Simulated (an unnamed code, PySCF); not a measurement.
# How long does PBE0 take for C4H10N?

C4H10N (SMILES C=CC[NH2+]C) has 15 atoms, and is taken here with a charge of +1 and with spin multiplicity 1. An NMR calculation at the PBE0/pcSseg-1 level (135 basis functions) finished in 9.3 s in PySCF, on 1 thread of an AMD EPYC 7B13 (Zen 3).

Neighbour distances: C–N 1.48 to 1.50 Å, C–C 1.32 to 1.50 Å, N–H 1.03 Å, C–H 1.08 to 1.09 Å. Single points, run with the unnamed code. Each run used 2 threads of an Intel Xeon at 2.7 GHz.
- r²SCAN-D4 (def2-SVP, 120 functions; no search from other starts): energy −212.63317 hartree
- HF (STO-3G, 35 functions): energy −208.98724 hartree

Another geometry was used too. Neighbour distances: C–N 1.48 to 1.49 Å, C–C 1.32 to 1.50 Å, N–H 1.03 Å, C–H 1.08 to 1.09 Å. NMR calculation, run with PySCF 2.14.0 (with in-house routines). Settings: pcSseg-1 (135 functions); density fitting. PBE0 took 9.3 s on 1 thread of an AMD EPYC 7B13 (Zen 3). Result: mean C shielding 100.3 ppm, mean H shielding 26.99 ppm, HOMO–LUMO gap 7.92 eV.

The r²SCAN-D4/def2-SVP run was launched with `dft run input.yaml --threads 2 --pin off --max-ram 4350MiB --events-out events.jsonl --progress --plain --runs-dir runs`.

Times are wall-clock times, each measured once on a host shared with other jobs, which makes it rough. The unnamed code was a development build of December 2026. The results hold for the settings shown, and need not be converged.
